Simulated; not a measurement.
# The cost of calculations on Cs2MoBr6

The system is a crystal of composition Cs2MoBr6. A run at the r²SCAN level (9 atoms, 6×6×6 k mesh) took 2.0 min, on 1 thread of an Intel Xeon Platinum 8375C (Ice Lake), building on an earlier run. Every run below took under five minutes.

Starting cell: 9 atoms, space group Fm-3m, edges of 7.648 Å, angles of 60°, 35.14 Å³ per atom. Relaxation of cell and atoms, computed with an electronic-structure code. Further output: populations. Settings: plane waves to 420 eV with PAW; a 6×6×6 k mesh; spin-polarised. PBE took 2.0 min on 1 thread of an Intel Xeon Gold 6455B (Sapphire Rapids). Result: relaxed volume 37.62 Å³/atom, no gap, net moment 2.00 μB.

Another cell: 9 atoms, space group Fm-3m, edges of 7.525 Å, angles of 60°, 33.47 Å³ per atom. Single point with forces, stress, bands on a path, DOS, Bader charges, populations and fields on a grid, computed with an electronic-structure code. Settings: plane waves to 500 eV with PAW; a 6×6×6 k mesh; no spin polarisation; started from an earlier run. r²SCAN took 2.0 min on 1 thread of an Intel Xeon Platinum 8375C (Ice Lake). Result: no gap, pressure 3.3 GPa, largest force 1.216 eV/Å.

The forces show that the atoms are well away from equilibrium.

The r²SCAN run was launched with `dft run input.yaml --threads 1 --pin off --max-ram 2560MiB --backend cpu --events-out ev --progress --plain --runs-dir out`.

Each time is the wall time of a single run on a shared host, where other jobs can slow it. The program was a development build of December 2026, and later builds may differ in speed. With spin, its times can include a search for a lower state. Results belong to these settings; their convergence is not shown here.
